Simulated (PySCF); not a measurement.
C2H11OPSi2 at 2 levels of theory: results, times and hardware

C2H11OPSi2 (SMILES COC[SiH]([SiH3])P) has 17 atoms, and is taken here as neutral and with spin multiplicity 1. An NMR calculation at the PBE0/pcSseg-1 level (178 basis functions) finished in 20 s in PySCF, on 1 thread of an Arm Neoverse V2. Every run below took under a minute.

Neighbour distances include: Si–P 2.26 Å, Si–Si 2.33 Å, Si–C 1.91 Å, C–O 1.40 to 1.42 Å. NMR calculations, run with PySCF 2.14.0 (with in-house routines). Settings: density fitting. Each one ran with 1 thread of an Arm Neoverse V2.

Method   Basis                     Mean C shielding (ppm)  Mean H shielding (ppm)  HOMO–LUMO gap (eV)  Wall time  Notes
LC-ωPBE  STO-3G (53 functions)     188.3                   31.83                   14.21               8.2 s
PBE0     pcSseg-1 (178 functions)  120.7                   28.56                   7.33                20 s       also field gradients

No cost ratio is given, since the runs differ in settings.

Times are wall-clock times, each measured once on a shared host, where other jobs can slow it. Results belong to these settings; their convergence is not shown here.
